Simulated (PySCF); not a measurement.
# C6H10S2 at 3 levels of theory: results, times and hardware

C6H10S2 (SMILES C1CSC(C2CC2)S1) has 18 atoms, and is taken here as neutral and with spin multiplicity 1. An NMR calculation at the PBE0/pcSseg-1 level (200 basis functions) finished in 43 s in PySCF, on 1 thread of an Arm Neoverse V1. Every run below took under five minutes.

Neighbour distances: C–S 1.82 to 1.85 Å, C–C 1.50 to 1.51 Å, C–H 1.08 to 1.09 Å. NMR calculations, run with PySCF 2.14.0 (with in-house routines). Settings: density fitting. Hardware for each run: 1 thread of an Arm Neoverse V1.

| Method | Basis | Mean C shielding (ppm) | Mean H shielding (ppm) | HOMO–LUMO gap (eV) | Wall time | Notes |
| --- | --- | --- | --- | --- | --- | --- |
| BP86 | def2-SVPD (254 functions) | 156.2 | 29.71 | 4.34 | 62 s |  |
| PW91 | pcSseg-1 (200 functions) | 144.4 | 29.65 | 4.40 | 53 s | also field gradients and a triplet excitation |
| PBE0 | pcSseg-1 (200 functions) | 152.8 | 29.82 | 6.63 | 43 s | also field gradients and fields on a grid |

No ratio to BP86/def2-SVPD is drawn for PBE0/pcSseg-1, since the runs differ in settings.

Each time is the wall time of a single run on a host shared with other jobs, which makes it rough. The results hold for the settings shown, and need not be converged.
